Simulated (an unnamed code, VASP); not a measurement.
# Timings for CrB2: PBE, HSE06 and more

The system is a crystal of composition CrB2. A relaxation of cell and atoms at the HSE06 level (3 atoms, 6×6×6 k mesh) took 3.3 min in the unnamed code, on one NVIDIA H100 GPU and 2 threads of an AMD EPYC 7R13 (Zen 3).

Starting cell: 3 atoms, space group P6/mmm, edges of 2.970, 2.970 and 3.070 Å, angles of 90°, 90° and 120°, 7.82 Å³ per atom. Relaxations of cell and atoms, run with the unnamed code. Settings: spin-polarised.

| Method | Basis | k mesh | Relaxed volume (Å³/atom) | Gap (eV) | Net moment (μB) | Wall time | Hardware | Notes |
| --- | --- | --- | --- | --- | --- | --- | --- | --- |
| PBE | PAW, 420 eV | 10×10×9 | 7.67 | none | 1.16 | 3.8 s | 2 threads, AMD EPYC 9R45 (Zen 5) | also fields on a grid |
| RPBE-D3(BJ) | PAW, 420 eV | 10×10×9 | 6.86 | none | 0.45 | 7.3 s | 2 threads, AMD EPYC 9R45 (Zen 5) | also fields on a grid |
| r²SCAN-D3(BJ) | PAW, 500 eV | 10×10×9 | 7.74 | none | 1.98 | 22 s | 2 threads, Intel Xeon at 2.7 GHz | also fields on a grid |
| HSE06 | PAW, 420 eV | 6×6×6 | 8.00 | none | 2.44 | 3.3 min | 1 × NVIDIA H100 + 2 threads, AMD EPYC 7R13 (Zen 3) |  |
| PBE0 | PAW, 420 eV | 6×6×6 | 7.86 | none | 2.21 | 2.4 min | 1 × NVIDIA H100 + 2 threads, AMD EPYC 7R13 (Zen 3) |  |

No ratio to PBE is drawn for r²SCAN-D3(BJ), HSE06 or PBE0, since the runs differ in hardware and settings.

The cell is the same as at the start above. Single points with forces, stress and populations, computed with VASP 6.6.1. Settings: spin-polarised.

| Method | Basis | k mesh | Gap (eV) | Pressure (GPa) | Net moment (μB) | Notes |
| --- | --- | --- | --- | --- | --- | --- |
| PBE | PAW (B, Cr_pv), 520 eV | 6×6×6 | none | −3.7 | 1.34 |  |
| r²SCAN | PAW (B, Cr_pv), 520 eV | 6×6×5 | none | −0.4 | 1.87 | also fields on a grid |
| r²SCAN0 | PAW (B, Cr_pv), 460 eV | 6×6×5 | none | 3.3 | 2.30 | also fields on a grid |

Each step of the r²SCAN0 run was launched with `mpirun -np 1 vasp_std > vasp.out`.

Each time is the wall time of a single run on a host shared with other jobs, which makes it rough. Other jobs may have used the GPU too. The times of the unnamed code are those of a development build of December 2026. With spin, its times can include a search for a lower state. Some runs may not have reached the lowest state. The results hold for the settings shown, and need not be converged.
